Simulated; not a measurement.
# AgSiNH5 at 6 levels of theory: results, times and hardware

AgSiNH5 (SMILES N[SiH3].[Ag+]) has 8 atoms, and is taken here with a charge of +1 and with spin multiplicity 1. A run at the CCSD(T)/def2-TZVPPD level (226 basis functions) finished in 31 s, on 4 threads of an AMD EPYC 9R45 (Zen 5).

Neighbour distances: Si–N 1.82 Å, Si–H 1.48 Å, N–H 1.02 Å. No bond of normal length joins Ag and SiNH5, which come within 4.30 Å. Single points, computed with an electronic-structure code. Settings: def2-TZVPPD (226 functions); core potential. Each one ran with 4 threads of an AMD EPYC 9R45 (Zen 5).
- PBE-D4: 1.4 s; energy −493.78606 hartree
- r²SCAN-D4: 1.4 s; energy −493.98313 hartree
- B3LYP-D4: 1.1 s; energy −494.08759 hartree
- PBE0-D4: 0.85 s; energy −493.80756 hartree, HOMO–LUMO gap 1.65 eV
- ωB97M-V: 2.1 s; energy −493.88463 hartree
- CCSD(T) (6 frozen orbitals): 31 s; energy −493.24524 hartree, correlation energy −1.00498 hartree

With matching settings and hardware, r²SCAN-D4 took about as long as PBE-D4, ωB97M-V about 1.6 times as long and CCSD(T) about 23 times as long. No ratio to PBE-D4 is drawn for PBE0-D4, because of a very short run.

The CCSD(T) run was launched with `dft run in.yaml --threads 4 --pin off --events-out ev --progress --plain --max-ram 9574MiB`.

Each time is the wall time of a single run on a host shared with other jobs, which makes it rough. The program was a development build of December 2026, and later builds may differ in speed. Unless noted, its times include a search for a lower state from other starts. The results hold for the settings shown, and need not be converged.
